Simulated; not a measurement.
# The cost of calculations on BPHF

BPHF (SMILES FB=P) has 4 atoms, and is taken here as neutral and with spin multiplicity 3, which need not be its ground state. A run at the PBE0/def2-TZVPD level (129 basis functions) finished in 20 s, on 1 thread of an AMD EPYC (Zen 3). Every run below took under a minute.

Neighbour distances: B–P 1.73 Å, B–F 1.28 Å, P–H 1.44 Å. Single point, run with an electronic-structure code. Settings: def2-TZVPD (129 functions); unrestricted. PBE0 took 20 s on 1 thread of an AMD EPYC (Zen 3). Result: energy −466.32754 hartree.

Another geometry was used too. Neighbour distances: B–P 1.71 Å, B–F 1.29 Å, P–H 1.37 Å. Single point, computed with an electronic-structure code. Settings: def2-SVP (51 functions); unrestricted; no search from other starts. r²SCAN-D4 took 2.7 s on 1 thread of an AMD EPYC (Zen 3). Result: energy −466.25436 hartree.

The PBE0/def2-TZVPD run was launched with `dft run input.yaml --threads 1 --pin off --max-ram 2610MiB --events-out events.jsonl --progress --plain --runs-dir runs`.

Each time is the wall time of a single run on a shared host, where other jobs can slow it. The program was a development build of December 2026, and later builds may differ in speed. Unless noted, its times include a search for a lower state from other starts. Results belong to these settings; their convergence is not shown here.
